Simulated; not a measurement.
# The cost of calculations on C2H2OSn

C2H2OSn (SMILES C#C[O][SnH]) has 6 atoms, and is taken here as neutral and with spin multiplicity 1. A run at the r²SCAN-D4/def2-SVP level (78 basis functions) finished in 1.0 s, on 2 threads of an Intel Xeon at 2.7 GHz. Every run below took under ten seconds.

Neighbour distances include: Sn–O 2.05 Å, C–O 1.28 Å, C–C 1.20 Å, Sn–H 1.87 Å. Single points, run with an electronic-structure code. Each one ran with 2 threads of an Intel Xeon at 2.7 GHz.

| Method | Basis | Energy (hartree) | Wall time | Notes |
| --- | --- | --- | --- | --- |
| r²SCAN-D4 | def2-SVP (78 functions) | −366.72360 | 1.0 s | no search from other starts; core potential |
| HF | STO-3G (44 functions) | −6112.96818 | 0.58 s |  |

No cost ratio is given, since the runs differ in settings.

The r²SCAN-D4/def2-SVP run was launched with `dft run input.yaml --threads 2 --pin off --max-ram 4350MiB --events-out events.jsonl --progress --plain --runs-dir runs`.

Each time is the wall time of a single run on a shared host, where other jobs can slow it. The times of the program are those of a development build of December 2026. Unless noted, its times include a search for a lower state from other starts. Results belong to these settings; their convergence is not shown here.
